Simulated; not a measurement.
# What r²SCAN and CCSD(T) cost for C4H9N2PSi

C4H9N2PSi (SMILES C[SiH](P)n1ccnc1) has 17 atoms, and is taken here as neutral and with spin multiplicity 1. A run at the CCSD(T)/def2-SVP level (165 basis functions) took 51 s, on 4 threads of an Arm Neoverse V1. Every run below took under a minute.

Neighbour distances include: Si–P 2.26 Å, Si–N 1.79 Å, Si–C 1.87 Å, C–N 1.31 to 1.39 Å. Single points, computed with an electronic-structure code. Hardware for each run: 4 threads of an Arm Neoverse V1.
- MP2 (def2-TZVPP, 396 functions; 16 frozen orbitals): 15 s; energy −896.76523 hartree, correlation energy −1.33339 hartree
- CCSD(T) (def2-SVP, 165 functions; 16 frozen orbitals): 51 s; energy −896.10622 hartree, correlation energy −1.19380 hartree

No ratio is drawn from the two times, since the runs differ in settings.

Another geometry was used too. Neighbour distances include: Si–P 2.25 Å, Si–N 1.76 Å, Si–C 1.91 Å, C–N 1.30 to 1.37 Å. Single point, run with an electronic-structure code. Settings: def2-SVP (165 functions); no search from other starts. r²SCAN-D4 took 2.5 s on 4 threads of an Arm Neoverse V1. Result: energy −897.62318 hartree.

The CCSD(T)/def2-SVP run was launched with `dft run input.yaml --threads 4 --pin off --max-ram 7830MiB --events-out events.jsonl --progress --plain --runs-dir runs`.

Each time is the wall time of a single run on a host shared with other jobs, which makes it rough. The program was a development build of December 2026, and later builds may differ in speed. Unless noted, its times include a search for a lower state from other starts. Results belong to these settings; their convergence is not shown here.
